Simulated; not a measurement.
# The cost of calculations on C12H27Cu3O3

C12H27Cu3O3 has 45 atoms, and is taken here with a charge of +1 and with spin multiplicity 2. A run at the B2GP-PLYP/def2-SVP level (438 basis functions) took 45 s, on one NVIDIA H100 GPU and 2 threads of an AMD EPYC 7R13 (Zen 3).

Neighbour distances include: Cu–Cu 2.47 Å, Cu–O 1.91 Å, C–O 1.44 Å, C–C 1.53 to 1.54 Å. Single points, computed with an electronic-structure code. Settings: unrestricted; no search from other starts; density fitting. Each run used one NVIDIA H100 GPU and 2 threads of an AMD EPYC 7R13 (Zen 3).

| Method | Basis | Energy (hartree) | Wall time | Notes |
| --- | --- | --- | --- | --- |
| PBE-D4 | def2-TZVP (762 functions) | −5619.39344 | 12 s | started from an earlier run |
| BHLYP-D4 | def2-TZVP (762 functions) | −5620.37400 | 20 s | started from an earlier run |
| PBE0-D4 | def2-TZVP (762 functions) | −5619.42815 | 28 s |  |
| B2GP-PLYP | def2-SVP (438 functions) | −5617.21304 | 45 s | 30 frozen orbitals; also forces |

No ratio to PBE-D4/def2-TZVP is drawn for BHLYP-D4/def2-TZVP, PBE0-D4/def2-TZVP or B2GP-PLYP/def2-SVP, because of different settings or a start from an earlier run.

The B2GP-PLYP/def2-SVP run was launched with `dft run in.yaml --threads 2 --pin off --events-out ev --progress --plain --max-ram 32768MiB --backend cuda --devices 0, --max-vram 18GiB`.

Times are wall-clock times, each measured once on a host shared with other jobs, which makes it rough. Other jobs may have used the GPU too. The program was a development build of December 2026, and later builds may differ in speed. Results belong to these settings; their convergence is not shown here.
